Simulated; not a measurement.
CHGeN at 13 levels of theory: results, times and hardware

CHGeN has 4 atoms, and is taken here as neutral and with spin multiplicity 3, which need not be its ground state. A run at the CCSDT(Q)/cc-pVDZ level (60 basis functions) took 63 s, on 1 thread of an Arm Neoverse V2.

Neighbour distances: Ge–N 1.88 Å, C–N 1.18 Å, Ge–H 1.59 Å. Single points, computed with an electronic-structure code. Each run used 1 thread of an Arm Neoverse V2.

Method    Basis                   Energy (hartree)  Correlation energy (hartree)  Wall time  Notes
PBE       cc-pVDZ (60 functions)  −2169.87541       –                             2.5 s      unrestricted
revPBE    cc-pVDZ (60 functions)  −2170.12279       –                             2.6 s      unrestricted
r²SCAN    cc-pVDZ (60 functions)  −2170.23974       –                             6.0 s      unrestricted
HF        cc-pVDZ (60 functions)  −2168.14893       –                             1.2 s      unrestricted
B3LYP     cc-pVDZ (60 functions)  −2170.34727       –                             2.4 s      unrestricted
HSE06     cc-pVDZ (60 functions)  −2169.92441       –                             2.6 s      unrestricted
PBE0      cc-pVDZ (60 functions)  −2169.92794       –                             2.4 s      unrestricted
B2PLYP    cc-pVDZ (60 functions)  −2169.79644       –                             3.4 s      16 frozen orbitals; unrestricted
MP2       STO-3G (29 functions)   −2143.50485       −0.15364                      0.63 s     no frozen orbitals; restricted open-shell; also forces
RPA@PBE   cc-pVDZ (60 functions)  −2168.64602       −0.54996                      4.3 s      16 frozen orbitals; unrestricted
CCSD(T)   cc-pVDZ (60 functions)  −2168.50916       −0.36024                      6.5 s      16 frozen orbitals; unrestricted
BCCD(T)   cc-pVDZ (60 functions)  −2168.50931       −0.36039                      7.0 s      16 frozen orbitals; unrestricted
CCSDT(Q)  cc-pVDZ (60 functions)  −2168.51145       −0.36252                      63 s       16 frozen orbitals; unrestricted

No ratio to PBE/cc-pVDZ is drawn for the higher levels, because of different settings or searches for a lower state. CCSDT(Q)/cc-pVDZ lies 2.29 millihartree below CCSD(T)/cc-pVDZ.

The CCSDT(Q)/cc-pVDZ run was launched with:
    dft run in.yaml --threads 1 --pin off --events-out ev --progress --plain --max-ram 2393MiB

Each time is the wall time of a single run on a host shared with other jobs, which makes it rough. The program was a development build of December 2026, and later builds may differ in speed. Unless noted, its times include a search for a lower state from other starts. The results hold for the settings shown, and need not be converged.
